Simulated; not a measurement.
What HF and r²SCAN cost for GePHO2

GePHO2 (SMILES O=P[O][GeH]) has 5 atoms, and is taken here as neutral and with spin multiplicity 1. A run at the r²SCAN-D4/def2-SVP level (83 basis functions) took 2.1 s, on 1 thread of an Arm Neoverse V1.

Neighbour distances: Ge–O 1.78 Å, P–O 1.45 to 1.62 Å, Ge–H 1.66 Å. Single points, run with an electronic-structure code. Each one ran with 1 thread of an Arm Neoverse V1.

Method     Basis                    Energy (hartree)  Wall time  Notes
r²SCAN-D4  def2-SVP (83 functions)  −2568.82890       2.1 s      no search from other starts
HF         STO-3G (38 functions)    −2536.83706       0.28 s

No cost ratio is given, since the runs differ in settings.

The r²SCAN-D4/def2-SVP run was launched with:
    dft run input.yaml --threads 1 --pin off --max-ram 2610MiB --events-out events.jsonl --progress --plain --runs-dir runs

Each time is the wall time of a single run on a shared host, where other jobs can slow it. The program was a development build of December 2026, and later builds may differ in speed. Unless noted, its times include a search for a lower state from other starts. Results belong to these settings; their convergence is not shown here.
